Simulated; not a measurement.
# How long does HSE06 take for Al48PHO71?

The system is a supercell of composition Al48PHO71. A run at the HSE06 level (121 atoms, 1×1×1 shifted k mesh) took 23 s, on one NVIDIA GB200 GPU and 8 threads of an Arm Neoverse V2.

Cell: 121 atoms, edges of 9.548, 9.548 and 13.014 Å, angles of 90°, 90° and 120°, 8.49 Å³ per atom. Single point with forces, populations and analysis of states, run with an electronic-structure code. Settings: plane waves to 420 eV with PAW; a 1×1×1 shifted k mesh; no spin polarisation; symmetry off. HSE06 took 23 s on one NVIDIA GB200 GPU and 8 threads of an Arm Neoverse V2. Result: gap 6.24 eV, largest force 0.490 eV/Å.

Starting cell: 121 atoms, edges of 9.548, 9.548 and 13.014 Å, angles of 90°, 90° and 120°, 8.49 Å³ per atom. Its atoms' positions may differ from those above. Relaxation of the atoms, run with an electronic-structure code. Further output: populations. Settings: plane waves to 420 eV with PAW; a 1×1×1 shifted k mesh; no spin polarisation; symmetry off. PBEsol took 16 s on one NVIDIA GB200 GPU and 8 threads of an Arm Neoverse V2. Result: gap 4.81 eV.

The HSE06 run was launched with `dft run in.yaml --threads 8 --pin off --max-ram 118750MiB --runs-dir r --events-out ev --progress --plain --backend cuda --devices 0, --max-vram 170GiB`.

Times are wall-clock times, each measured once on a host shared with other jobs, which makes it rough. Other jobs may have used the GPU too. The program was a development build of December 2026, and later builds may differ in speed. Gaps lie between the cell's highest filled and lowest empty level on the k mesh. The 1×1×1 mesh is coarse, and a denser one would cost more. The results hold for the settings shown, and need not be converged.
